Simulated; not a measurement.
# AlSiHS2 at 2 levels of theory: results, times and hardware

AlSiHS2 (SMILES [AlH]1[Si]#S[S]1) has 5 atoms, and is taken here as neutral and with spin multiplicity 3, which need not be its ground state. A run at the r²SCAN-D4/def2-SVP level (77 basis functions) needed 14 s, on 1 thread of an AMD EPYC (Zen 3). Every run below took under a minute.

Neighbour distances include: S–S 2.06 Å, Si–S 2.29 Å, Al–S 2.27 Å, Al–Si 2.38 Å. Single points, computed with an electronic-structure code. Settings: unrestricted. Each one ran with 1 thread of an AMD EPYC (Zen 3).

| Method | Basis | Energy (hartree) | Wall time | Notes |
| --- | --- | --- | --- | --- |
| r²SCAN-D4 | def2-SVP (77 functions) | −1328.36157 | 14 s | no search from other starts |
| HF | STO-3G (37 functions) | −1311.49825 | 9.3 s |  |

No ratio is drawn from the two times, since the runs differ in settings. A busy host probably lengthened the run of HF/STO-3G.

The r²SCAN-D4/def2-SVP run was launched with `dft run input.yaml --threads 1 --pin off --max-ram 2610MiB --events-out events.jsonl --progress --plain --runs-dir runs`.

Each time is the wall time of a single run on a host shared with other jobs, which makes it rough. The times of the program are those of a development build of December 2026. Unless noted, its times include a search for a lower state from other starts. Results belong to these settings; their convergence is not shown here.
